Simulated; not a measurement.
# Timings for C2H6O2Sn: r²SCAN and PBE0

C2H6O2Sn (SMILES CC[O][Sn][OH]) has 11 atoms, and is taken here as neutral and with spin multiplicity 3, which need not be its ground state. A run at the PBE0/def2-SVPD level (166 basis functions) took 15 s, on 2 threads of an Arm Neoverse V2.

Neighbour distances include: Sn–O 2.00 to 2.01 Å, C–O 1.39 Å, C–C 1.52 Å, O–H 0.96 Å. Single point, run with an electronic-structure code. Settings: def2-SVPD (166 functions); unrestricted; core potential. PBE0 took 15 s on 2 threads of an Arm Neoverse V2. Result: energy −444.07728 hartree.

Another geometry was used too. Neighbour distances include: Sn–O 2.04 Å, C–O 1.40 Å, C–C 1.52 Å, O–H 0.96 Å. Single point, run with an electronic-structure code. Settings: def2-SVP (112 functions); unrestricted; no search from other starts; core potential. r²SCAN-D4 took 5.1 s on 2 threads of an Arm Neoverse V2. Result: energy −444.25450 hartree.

The PBE0/def2-SVPD run was launched with `dft run input.yaml --threads 2 --pin off --max-ram 5220MiB --events-out events.jsonl --progress --plain --runs-dir runs`.

Each time is the wall time of a single run on a shared host, where other jobs can slow it. The times of the program are those of a development build of December 2026. Unless noted, its times include a search for a lower state from other starts. Results belong to these settings; their convergence is not shown here.
